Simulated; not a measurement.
# C7H14O2 at 3 levels of theory: results, times and hardware

C7H14O2 (SMILES CC(=O)OCCC(C)C) has 23 atoms, and is taken here as neutral and with spin multiplicity 1. A run at the PBE0-D4/def2-TZVP level (363 basis functions) took 7.8 s, on 4 threads of an Arm Neoverse V1. Every run below took under ten seconds.

Neighbour distances: C–O 1.20 to 1.43 Å, C–C 1.51 to 1.53 Å, C–H 1.09 to 1.10 Å. Single points, computed with an electronic-structure code. Each one ran with 4 threads of an Arm Neoverse V1.
- r²SCAN-D4 (def2-SVP, 196 functions; no search from other starts): 3.3 s; energy −425.08716 hartree
- HF (STO-3G, 59 functions): 0.36 s; energy −417.70682 hartree

No cost ratio is given, since the runs differ in settings.

Another geometry was used too. Neighbour distances: C–O 1.22 to 1.44 Å, C–C 1.51 to 1.54 Å, C–H 1.10 to 1.11 Å. Single point, computed with an electronic-structure code. Settings: def2-TZVP (363 functions). PBE0-D4 took 7.8 s on 4 threads of an Arm Neoverse V1. Result: energy −425.32271 hartree.

The PBE0-D4/def2-TZVP run was launched with `dft run input.yaml --threads 4 --pin off --max-ram 8700MiB --events-out events.jsonl --progress --plain --runs-dir runs`.

Times are wall-clock times, each measured once on a host shared with other jobs, which makes it rough. The times of the program are those of a development build of December 2026. Unless noted, its times include a search for a lower state from other starts. Results belong to these settings; their convergence is not shown here.
